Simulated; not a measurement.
# The cost of calculations on MoH2Cl4F2

MoH2Cl4F2 has 9 atoms, and is taken here as neutral and with spin multiplicity 1. A geometry optimisation at the PBE0-D4/def2-SVP level (141 basis functions) needed 51 s, on 4 threads of an Intel Xeon Platinum 8488C (Sapphire Rapids). Every run below took under a minute.

Neighbour distances at the start: Mo–Cl 2.27 to 2.29 Å, Mo–F 1.80 to 1.84 Å, H–H 0.72 Å. No bond of normal length joins MoCl4F2 and H2, which come within 2.13 Å. Geometry optimisation, computed with an electronic-structure code. Settings: def2-SVP (141 functions); core potential. PBE0-D4 took 51 s on 4 threads of an Intel Xeon Platinum 8488C (Sapphire Rapids). Result: energy −2108.49889 hartree, dipole 1.27 D.

Neighbour distances at the start: Mo–Cl 2.30 to 2.31 Å, Mo–F 1.87 Å, H–H 0.72 Å. No bond of normal length joins MoCl4F2 and H2, which come within 2.49 Å. Geometry optimisation, computed with an electronic-structure code. Settings: def2-SVP (141 functions); core potential. PBE took 28 s on 4 threads of an Arm Neoverse V2. Result: energy −2108.43451 hartree, dipole 1.13 D.

The PBE0-D4 run was launched with `dft run input.yaml --threads 4 --pin off --max-ram 5120MiB --backend cpu --events-out ev --progress --plain --runs-dir out`.

Each time is the wall time of a single run on a shared host, where other jobs can slow it. The program was a development build of December 2026, and later builds may differ in speed. Unless noted, its times include a search for a lower state from other starts. The results hold for the settings shown, and need not be converged.
